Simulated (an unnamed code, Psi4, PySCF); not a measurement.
# The cost of calculations on SeO2

SeO2 (SMILES O=[Se]=O) has 3 atoms, and is taken here as neutral and with spin multiplicity 1.

Neighbour distances: Se–O 1.57 to 1.96 Å. The geometry need not be a minimum. Single points, run with the unnamed code. Settings: STO-3G (28 functions). Each run used 1 thread of an Arm Neoverse V1.

| Method | Energy (hartree) | Correlation energy (hartree) | Wall time | Notes |
| --- | --- | --- | --- | --- |
| PBE | −2522.51046 | – | 1.3 s |  |
| SVWN5 | −2518.36436 | – | 0.86 s |  |
| r²SCAN | −2523.10227 | – | 3.6 s |  |
| HF | −2520.96802 | – | 0.34 s |  |
| B3LYP | −2523.01853 | – | 1.4 s |  |
| PBE0 | −2522.68195 | – | 1.4 s |  |
| ωB97M-V | −2523.11313 | – | 19 s |  |
| B2PLYP | −2522.55618 | – | 2.1 s | 11 frozen orbitals |
| MP2 | −2521.18168 | −0.05431 | 2.0 s | 11 frozen orbitals; unrestricted |
| RPA@PBE | −2521.30016 | −0.41632 | 2.9 s | 11 frozen orbitals |
| CCSD(T) | −2521.22837 | −0.10100 | 2.6 s | 11 frozen orbitals; unrestricted |
| CCSDT | −2521.08912 | −0.12110 | 4.2 s | 11 frozen orbitals |
| full CI | −2521.23818 | – | 2.1 s | 11 frozen orbitals |

With matching settings and hardware, r²SCAN took about 2.7 times as long as PBE, and ωB97M-V about 14 times. No ratio to PBE is drawn for some of the others, because of different settings or searches for a lower state. ⟨S²⟩ of the unrestricted determinant reaches 1.29, against 0.00 for a pure spin state. MP2 gives 54 % of the correlation energy of CCSD(T). The T1 diagnostic reaches 0.089, so coupled cluster is less dependable here than usual.

Neighbour distances at the start: Se–O 1.60 Å. Geometry optimisations, run with the unnamed code.

| Method | Basis | Energy (hartree) | Correlation energy (hartree) | Dipole (D) | Wall time | Hardware | Notes |
| --- | --- | --- | --- | --- | --- | --- | --- |
| PBE-D4 | def2-TZVPP (110 functions) | −2551.51611 | – | 2.63 | 3.5 s | 2 threads, Intel Xeon 6975P-C (Granite Rapids) |  |
| r²SCAN-D4 | def2-TZVPP (110 functions) | −2551.92842 | – | 2.68 | 5.0 s | 2 threads, Intel Xeon 6975P-C (Granite Rapids) |  |
| B3LYP-D4 | def2-TZVPP (110 functions) | −2552.03895 | – | 2.87 | 4.8 s | 2 threads, Intel Xeon 6975P-C (Granite Rapids) |  |
| B2PLYP | def2-TZVPP (110 functions) | −2551.54497 | – | – | 15 s | 2 threads, Intel Xeon 6975P-C (Granite Rapids) | 11 frozen orbitals |
| MP2 | def2-TZVPP (110 functions) | −2550.30679 | −0.78264 | – | 9.2 s | 2 threads, Intel Xeon 6975P-C (Granite Rapids) | 11 frozen orbitals |
| CCSD(T) | cc-pV(T+d)Z | −2550.31278 | −0.74916 | – | 7.2 min | 4 threads, Intel Xeon at 2.5 GHz (Skylake/Cascade Lake) | 11 frozen orbitals |

No ratio to PBE-D4/def2-TZVPP is drawn for the higher levels, because of different hardware or settings or possibly different numbers of steps.

Neighbour distances: Se–O 1.60 Å. Single points, computed with Psi4 1.11. Settings: def2-TZVPP (110 functions). Each one ran with 1 thread of an Intel Xeon at 2.5 GHz (Skylake/Cascade Lake).

| Method | Energy (hartree) | Correlation energy (hartree) | HOMO–LUMO gap (eV) | Dipole (D) | Notes |
| --- | --- | --- | --- | --- | --- |
| PBE | −2551.51244 | – | 2.76 | 2.58 |  |
| r²SCAN | −2551.92729 | – | 3.06 | 2.64 | also forces |
| HF | −2549.53006 | – | 12.21 | 3.40 |  |
| B3LYP | −2552.03564 | – | 4.62 | 2.84 | also forces |
| B2PLYP | −2551.54407 | – | – | – | 11 frozen orbitals; density fitting for correlation |
| MP2 | −2550.30577 | −0.77571 | – | – | 11 frozen orbitals |
| MP3 | −2550.26215 | −0.73208 | – | – | 11 frozen orbitals |
| CCSD | −2550.28085 | −0.75079 | – | – | 11 frozen orbitals |

MP2 gives 103 % of the correlation energy of CCSD.

Another geometry was used too. Neighbour distances: Se–O 1.57 Å. Single points, run with PySCF 2.14.0. Settings: STO-6G (28 functions). Hardware for each run: 1 thread of an Arm Neoverse V2.

| Method | Energy (hartree) | Correlation energy (hartree) | HOMO–LUMO gap (eV) | Dipole (D) | Notes |
| --- | --- | --- | --- | --- | --- |
| PBE | −2538.14353 | – | 1.94 | 1.41 |  |
| r²SCAN | −2538.75143 | – | 2.22 | 1.54 |  |
| B3LYP | −2538.65390 | – | 3.93 | 1.62 |  |
| B2PLYP | −2538.16004 | – | – | – | 11 frozen orbitals |
| MP2 | −2536.75137 | −0.21754 | – | – | 11 frozen orbitals |
| CISD | −2536.73029 | −0.19645 | – | – | 11 frozen orbitals |
| CCSD(T) | −2536.76760 | −0.23376 | – | – | 11 frozen orbitals |
| CCSDT(Q) | −2536.76859 | −0.23476 | – | – | 11 frozen orbitals |

CCSDT(Q) lies 0.99 millihartree below CCSD(T).

The CCSD/def2-TZVPP run was launched with `python o2se_ase.py`.

Each time is the wall time of a single run on a shared host, where other jobs can slow it. The times of the unnamed code are those of a development build of December 2026. Unless noted, its times include a search for a lower state from other starts. The results hold for the settings shown, and need not be converged.
